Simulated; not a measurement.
# How long does r²SCAN take for BeCd2S3?

The system is a crystal of composition BeCd2S3. A run at the r²SCAN level (12 atoms, 6×6×4 k mesh) needed 84 s, on 1 thread of an Intel Xeon at 2.7 GHz.

Cell: 12 atoms, space group Cmc2_1, edges of 6.823, 6.823 and 6.353 Å, angles of 90°, 90° and 60.1°, 21.36 Å³ per atom. Single points, run with an electronic-structure code. Settings: a 6×6×4 k mesh; no spin polarisation. Each run used 1 thread of an Intel Xeon at 2.7 GHz.
- PBE (plane waves to 420 eV with PAW; started from an earlier run; also bands on a path): 2.1 min; gap 1.97 eV
- r²SCAN (plane waves to 500 eV with PAW; also forces and stress): 84 s; gap 2.45 eV, pressure −1.2 GPa, largest force 0.104 eV/Å

No cost ratio is given, since the runs differ in settings.

The r²SCAN run was launched with `dft run input.yaml --threads 1 --pin off --max-ram 2560MiB --backend cpu --events-out ev --progress --plain --runs-dir out`.

Times are wall-clock times, each measured once on a shared host, where other jobs can slow it. The times of the program are those of a development build of December 2026. Gaps are read on the k mesh, which can miss the band edges. Results belong to these settings; their convergence is not shown here.
